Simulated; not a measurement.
C4H14OSn: results and run times by method

C4H14OSn has 20 atoms, and is taken here as neutral and with spin multiplicity 1. A run at the CCSD(T)/def2-TZVPP level finished in 19 s, on one NVIDIA H100 GPU and 2 threads of an AMD EPYC 7R13 (Zen 3). Every run below took under a minute.

Neighbour distances: Sn–C 2.15 to 2.16 Å, O–H 0.96 Å, C–H 1.10 Å. No bond of normal length joins C4H12Sn and H2O, which come within 2.45 Å. Single points, run with an electronic-structure code. Settings: def2-TZVPP; core potential.

Method     Energy (hartree)  Dipole (D)  Wall time  Hardware                                            Notes
LDA        −448.02863        1.69        1.8 s      8 threads, Intel Xeon 6975P-C (Granite Rapids)      also forces
PBE-D4     −450.16682        1.65        2.7 s      8 threads, Intel Xeon 6975P-C (Granite Rapids)      also forces
B97M-V     −450.45813        1.66        7.8 s      8 threads, Intel Xeon 6975P-C (Granite Rapids)      also forces
r²SCAN-D4  −450.42026        1.68        5.1 s      8 threads, Intel Xeon 6975P-C (Granite Rapids)      also forces
B3LYP-D4   −450.59186        1.69        6.2 s      8 threads, Intel Xeon 6975P-C (Granite Rapids)      also forces
PBE0-D4    −450.21073        1.70        6.7 s      8 threads, Intel Xeon 6975P-C (Granite Rapids)      also forces
ωB97M-V    −450.29252        1.70        11 s       8 threads, Intel Xeon 6975P-C (Granite Rapids)      also forces
B2PLYP     −450.05826        –           5.7 s      8 threads, Intel Xeon 6975P-C (Granite Rapids)
MP2        −449.25793        –           4.8 s      8 threads, Intel Xeon 6975P-C (Granite Rapids)
CCSD(T)    −449.36185        –           19 s       1 × NVIDIA H100 + 2 threads, AMD EPYC 7R13 (Zen 3)

On like hardware and at like settings, r²SCAN-D4 took about 1.9 times as long as PBE-D4, and ωB97M-V about 4.2 times. No ratio to PBE-D4 is drawn for B2PLYP, MP2 or CCSD(T), since the runs differ in hardware or settings.

The MP2 run was launched with:
    dft run input.yaml --threads 8 --pin off --max-ram 18432MiB --backend cpu --events-out ev --progress --plain --runs-dir out

Times are wall-clock times, each measured once on a shared host, where other jobs can slow it. Other jobs may have used the GPU too. The times of the program are those of a development build of December 2026. Unless noted, its times include a search for a lower state from other starts. Results belong to these settings; their convergence is not shown here.
